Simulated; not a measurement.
# What HF and r²SCAN cost for SiNH3OF

SiNH3OF (SMILES NO[SiH+]F) has 7 atoms, and is taken here with a charge of +1 and with spin multiplicity 1. A run at the r²SCAN-D4/def2-SVP level (75 basis functions) finished in 0.99 s, on 1 thread of an Intel Xeon Platinum 8375C (Ice Lake). Every run below took under ten seconds.

Neighbour distances include: Si–F 1.56 Å, Si–O 1.56 Å, N–O 1.41 Å, Si–H 1.43 Å. Single points, computed with an electronic-structure code. Each run used 1 thread of an Intel Xeon Platinum 8375C (Ice Lake).

| Method | Basis | Energy (hartree) | Wall time | Notes |
| --- | --- | --- | --- | --- |
| r²SCAN-D4 | def2-SVP (75 functions) | −520.39506 | 0.99 s | no search from other starts |
| HF | STO-3G (27 functions) | −512.72930 | 0.14 s |  |

No ratio is drawn from the two times, since the runs differ in settings.

The r²SCAN-D4/def2-SVP run was launched with `dft run input.yaml --threads 1 --pin off --max-ram 2610MiB --events-out events.jsonl --progress --plain --runs-dir runs`.

Each time is the wall time of a single run on a host shared with other jobs, which makes it rough. The program was a development build of December 2026, and later builds may differ in speed. Unless noted, its times include a search for a lower state from other starts. The results hold for the settings shown, and need not be converged.
